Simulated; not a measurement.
C6HCoO4: results and run times by method

C6HCoO4 has 12 atoms, and is taken here with a charge of +1 and with spin multiplicity 2. A run at the PBE0-D4/def2-TZVP level (361 basis functions) took 9.6 s, on one NVIDIA H100 GPU and 2 threads of an AMD EPYC 7R13 (Zen 3). Every run below took under a minute.

Neighbour distances: Co–C 1.78 to 1.90 Å, C–O 1.15 Å, C–C 1.23 Å, C–H 1.08 Å. Single points, run with an electronic-structure code. Settings: def2-TZVP (361 functions); unrestricted; no search from other starts. Hardware for each run: one NVIDIA H100 GPU and 2 threads of an AMD EPYC 7R13 (Zen 3).

Method     Energy (hartree)  Wall time  Notes
BLYP-D4    −1912.88311       7.0 s      started from an earlier run
PBE-D4     −1912.05677       7.0 s      started from an earlier run
r²SCAN-D4  −1912.55286       7.0 s      started from an earlier run
LC-ωPBE    −1912.21384       7.0 s      started from an earlier run
PBE0-D4    −1911.96143       9.6 s
ωB97X-V    −1912.46183       17 s       started from an earlier run

No ratio to PBE-D4 is drawn for the higher levels, because of different settings or a start from an earlier run.

The PBE0-D4 run was launched with:
    dft run in.yaml --threads 2 --pin off --events-out ev --progress --plain --max-ram 22528MiB --backend cuda --devices 0, --max-vram 18GiB

Each time is the wall time of a single run on a host shared with other jobs, which makes it rough. Other jobs may have used the GPU too. The program was a development build of December 2026, and later builds may differ in speed. Results belong to these settings; their convergence is not shown here.
